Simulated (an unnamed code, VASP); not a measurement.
# What PBEsol and r²SCAN cost for Pb

The system is a crystal of composition Pb. A run at the r²SCAN level (1 atom, 8×8×8 k mesh) needed 62 s in VASP, with 1 MPI rank on an Intel Xeon.

Cell: 1 atom, space group I4/mmm, edges of 3.624 Å, angles of 122.4°, 122.4° and 85.8°, 32.31 Å³ per atom. Single points, run with VASP 6.6.1. Settings: an 8×8×8 k mesh; no spin polarisation. Hardware for each run: 1 MPI rank on an Intel Xeon.

| Method | Basis | Gap (eV) | Pressure (GPa) | Wall time |
| --- | --- | --- | --- | --- |
| PBEsol | PAW (Pb_d), 500 eV | none | −3.0 | 13 s |
| r²SCAN | PAW (Pb_d), 550 eV | none | −1.5 | 62 s |

No ratio is drawn from the two times, since the runs differ in settings. The time of r²SCAN includes a first step with PBE, which took 12 s.

Starting cell: 1 atom, space group I4/mmm, edges of 2.637 Å, angles of 108°, 108° and 112.4°, 14.09 Å³ per atom. Relaxation of cell and atoms, computed with the unnamed code. Settings: plane waves to 500 eV with PAW; a 10×10×10 k mesh; no spin polarisation; r²SCAN. Result: relaxed volume 31.26 Å³/atom, no gap.

Each step of the r²SCAN (VASP) run was launched with `mpirun -np 1 vasp_std > vasp.out`.

Times are wall-clock times, each measured once on a host shared with other jobs, which makes it rough. The results hold for the settings shown, and need not be converged.
